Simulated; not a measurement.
# CHAuS2 at 2 levels of theory: results, times and hardware

CHAuS2 (SMILES S=C[S][Au]) has 5 atoms, and is taken here as neutral and with spin multiplicity 1. A run at the CCSD(T)/def2-TZVP level (151 basis functions) finished in 47 s, on 2 threads of an Intel Xeon at 2.7 GHz. Every run below took under a minute.

Neighbour distances: Au–S 2.33 Å, C–S 1.63 to 1.70 Å, C–H 1.11 Å. Single points, computed with an electronic-structure code. Settings: core potential. Hardware for each run: 2 threads of an Intel Xeon at 2.7 GHz.

| Method | Basis | Energy (hartree) | Correlation energy (hartree) | HOMO–LUMO gap (eV) | Dipole (D) | Wall time | Notes |
| --- | --- | --- | --- | --- | --- | --- | --- |
| PBE0 | def2-TZVPD (181 functions) | −970.53820 | – | 3.08 | 2.23 | 5.4 s | also forces |
| CCSD(T) | def2-TZVP (151 functions) | −969.28459 | −0.95154 | – | – | 47 s | 11 frozen orbitals |

No ratio is drawn from the two times, since the runs differ in settings.

The CCSD(T)/def2-TZVP run was launched with `dft run input.yaml --threads 2 --pin off --max-ram 4350MiB --events-out events.jsonl --progress --plain --runs-dir runs`.

Times are wall-clock times, each measured once on a host shared with other jobs, which makes it rough. The program was a development build of December 2026, and later builds may differ in speed. Unless noted, its times include a search for a lower state from other starts. Results belong to these settings; their convergence is not shown here.
